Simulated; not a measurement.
What PBE and CCSDT(Q) cost for CH2Cl

CH2Cl has 4 atoms, and is taken here with a charge of +1 and with spin multiplicity 3, which need not be its ground state. A run at the CCSDT(Q)/cc-pVTZ level (92 basis functions) needed 20 s, on one NVIDIA H100 GPU and 2 threads of an AMD EPYC 7R13 (Zen 3). Every run below took under a minute.

Neighbour distances: C–Cl 1.69 Å, C–H 1.08 Å. Single points, computed with an electronic-structure code. Settings: cc-pVTZ (92 functions); unrestricted.

Method    Energy (hartree)  Correlation energy (hartree)  Wall time  Hardware                                            Notes
PBE       −498.80779        –                             5.5 s      1 × NVIDIA H100 + 2 threads, AMD EPYC 7R13 (Zen 3)
r²SCAN    −498.99631        –                             2.8 s      1 × NVIDIA H100 + 2 threads, AMD EPYC 7R13 (Zen 3)  also forces
HF        −498.11981        –                             2.0 s      1 thread, AMD EPYC 7R13 (Zen 3)
B3LYP     −499.06364        –                             4.0 s      1 × NVIDIA H100 + 2 threads, AMD EPYC 7R13 (Zen 3)
r²SCAN0   −498.98751        –                             4.5 s      1 × NVIDIA H100 + 2 threads, AMD EPYC 7R13 (Zen 3)
ωB97M-V   −498.99491        –                             6.0 s      1 × NVIDIA H100 + 2 threads, AMD EPYC 7R13 (Zen 3)  also forces
B2PLYP    −498.87669        –                             4.6 s      1 × NVIDIA H100 + 2 threads, AMD EPYC 7R13 (Zen 3)  6 frozen orbitals
RPA@PBE   −498.63905        −0.55483                      4.9 s      1 × NVIDIA H100 + 2 threads, AMD EPYC 7R13 (Zen 3)  6 frozen orbitals
CCSD(T)   −498.46588        −0.34606                      11 s       1 × NVIDIA H100 + 2 threads, AMD EPYC 7R13 (Zen 3)  6 frozen orbitals; also forces
CCSDT(Q)  −498.46789        −0.34807                      20 s       1 × NVIDIA H100 + 2 threads, AMD EPYC 7R13 (Zen 3)  6 frozen orbitals

No ratio to PBE is drawn for the higher levels, because of different settings or searches for a lower state. CCSDT(Q) lies 2.01 millihartree below CCSD(T).

The CCSDT(Q) run was launched with:
    dft run in.yaml --threads 2 --pin off --events-out ev --progress --plain --max-ram 24576MiB --backend cuda --devices 0, --max-vram 18GiB

Each time is the wall time of a single run on a shared host, where other jobs can slow it. Other jobs may have used the GPU too. The program was a development build of December 2026, and later builds may differ in speed. Unless noted, its times include a search for a lower state from other starts. The results hold for the settings shown, and need not be converged.
